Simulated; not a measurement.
# What HF and r²SCAN cost for C2H4AlSi

C2H4AlSi (SMILES [CH2][CH][Si][AlH]) has 8 atoms, and is taken here as neutral and with spin multiplicity 2. A run at the r²SCAN-D4/def2-SVP level (84 basis functions) finished in 4.8 s, on 2 threads of an Intel Xeon at 2.5 GHz (Skylake/Cascade Lake).

Neighbour distances include: Al–Si 2.35 Å, Si–C 1.89 Å, C–C 1.33 Å, Al–H 1.65 Å. Single points, computed with an electronic-structure code. Settings: unrestricted. Each run used 2 threads of an Intel Xeon at 2.5 GHz (Skylake/Cascade Lake).

| Method | Basis | Energy (hartree) | Wall time | Notes |
| --- | --- | --- | --- | --- |
| r²SCAN-D4 | def2-SVP (84 functions) | −610.08236 | 4.8 s | no search from other starts |
| HF | STO-3G (32 functions) | −601.57177 | 0.68 s |  |

No ratio is drawn from the two times, since the runs differ in settings. ⟨S²⟩ of the unrestricted determinant reaches 1.02, against 0.75 for a pure spin state.

The r²SCAN-D4/def2-SVP run was launched with `dft run input.yaml --threads 2 --pin off --max-ram 4350MiB --events-out events.jsonl --progress --plain --runs-dir runs`.

Times are wall-clock times, each measured once on a shared host, where other jobs can slow it. The times of the program are those of a development build of December 2026. Unless noted, its times include a search for a lower state from other starts. Results belong to these settings; their convergence is not shown here.
